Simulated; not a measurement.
# The cost of calculations on CH2NaS

CH2NaS (SMILES [CH]=[S+][NaH-]) has 5 atoms, and is taken here as neutral and with spin multiplicity 2. A run at the r²SCAN-D4/def2-SVP level (57 basis functions) finished in 8.1 s, on 1 thread of an AMD EPYC (Zen 3). Every run below took under ten seconds.

Neighbour distances: Na–S 2.81 Å, C–S 1.57 Å, Na–H 1.60 Å, C–H 1.08 Å. Single points, run with an electronic-structure code. Settings: unrestricted. Each run used 1 thread of an AMD EPYC (Zen 3).

| Method | Basis | Energy (hartree) | Wall time | Notes |
| --- | --- | --- | --- | --- |
| r²SCAN-D4 | def2-SVP (57 functions) | −599.34971 | 8.1 s | no search from other starts |
| HF | STO-3G (25 functions) | −591.38527 | 1.6 s |  |

No cost ratio is given, since the runs differ in settings. ⟨S²⟩ of the unrestricted determinant reaches 1.27, against 0.75 for a pure spin state.

The r²SCAN-D4/def2-SVP run was launched with `dft run input.yaml --threads 1 --pin off --max-ram 2610MiB --events-out events.jsonl --progress --plain --runs-dir runs`.

Times are wall-clock times, each measured once on a shared host, where other jobs can slow it. The times of the program are those of a development build of December 2026. Unless noted, its times include a search for a lower state from other starts. Results belong to these settings; their convergence is not shown here.
